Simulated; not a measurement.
# How long does r²SCAN take for C2H9AlBN?

C2H9AlBN has 14 atoms, and is taken here as neutral and with spin multiplicity 1. A run at the r²SCAN-D4/def2-SVP level (119 basis functions) finished in 1.1 s, on 2 threads of an Intel Xeon 6975P-C (Granite Rapids).

Neighbour distances include: Al–N 2.03 Å, Al–C 1.99 to 2.02 Å, Al–B 2.51 Å, C–N 1.53 Å. Single points, run with an electronic-structure code. Each one ran with 2 threads of an Intel Xeon 6975P-C (Granite Rapids).

| Method | Basis | Energy (hartree) | HOMO–LUMO gap (eV) | Wall time | Notes |
| --- | --- | --- | --- | --- | --- |
| r²SCAN-D4 | def2-SVP (119 functions) | −403.31069 | 4.46 | 1.1 s | no search from other starts |
| HF | STO-3G (38 functions) | −397.17720 | – | 0.14 s |  |

No cost ratio is given, since the runs differ in settings.

The r²SCAN-D4/def2-SVP run was launched with `dft run input.yaml --threads 2 --pin off --max-ram 5220MiB --events-out events.jsonl --progress --plain --runs-dir runs`.

Times are wall-clock times, each measured once on a host shared with other jobs, which makes it rough. The times of the program are those of a development build of December 2026. Unless noted, its times include a search for a lower state from other starts. The results hold for the settings shown, and need not be converged.
